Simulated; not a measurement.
How long does CCSD(T) take for C2H6Cl2InN?

C2H6Cl2InN (SMILES C[N](C)[In]([Cl])[Cl]) has 12 atoms, and is taken here as neutral and with spin multiplicity 1. A run at the CCSD(T)/def2-TZVPP level (311 basis functions) finished in 6.0 s, on one NVIDIA H100 GPU and 2 threads of an AMD EPYC 7R13 (Zen 3). Every run below took under ten seconds.

Neighbour distances: In–Cl 2.31 Å, In–N 1.98 Å, C–N 1.44 Å, C–H 1.09 to 1.10 Å. Single points, computed with an electronic-structure code. Settings: core potential. Hardware for each run: one NVIDIA H100 GPU and 2 threads of an AMD EPYC 7R13 (Zen 3).

Method      Basis                       Energy (hartree)  Correlation energy (hartree)  HOMO–LUMO gap (eV)  Dipole (D)  Wall time  Notes
LDA         def2-TZVPP (311 functions)  −1240.79894       –                             2.42                –           2.7 s
revPBE-D4   def2-TZVPP (311 functions)  −1245.15362       –                             2.62                –           2.7 s
B97M-V      def2-TZVPP (311 functions)  −1245.04654       –                             3.01                –           4.2 s
r²SCAN-D4   def2-TZVPP (311 functions)  −1245.22300       –                             2.98                2.97        3.6 s      also forces
HSE06-D4    def2-TZVPP (311 functions)  −1244.80978       –                             3.91                –           2.1 s
PBE0-D4     def2-TZVPP (311 functions)  −1244.83462       –                             4.68                –           2.8 s
r²SCAN0-D4  def2-TZVPP (311 functions)  −1245.16908       –                             4.96                –           2.2 s
B2PLYP      def2-TZVPP (311 functions)  −1244.69744       –                             –                   –           2.7 s      17 frozen orbitals
MP2         def2-QZVPP (573 functions)  −1243.58596       −1.48353                      –                   –           4.2 s      17 frozen orbitals
RPA@PBE     def2-TZVPP (311 functions)  −1243.91812       −1.92991                      –                   –           2.8 s      17 frozen orbitals
CCSD(T)     def2-TZVPP (311 functions)  −1243.38682       −1.31798                      –                   –           6.0 s      17 frozen orbitals

No ratio to LDA/def2-TZVPP is drawn for the higher levels, because of different settings or a GPU on a shared host.

The CCSD(T)/def2-TZVPP run was launched with:
    dft run in.yaml --threads 2 --pin off --events-out ev --progress --plain --max-ram 22528MiB --backend cuda --devices 0, --max-vram 18GiB

Each time is the wall time of a single run on a shared host, where other jobs can slow it. Other jobs may have used the GPU too. The times of the program are those of a development build of December 2026. Unless noted, its times include a search for a lower state from other starts. The results hold for the settings shown, and need not be converged.
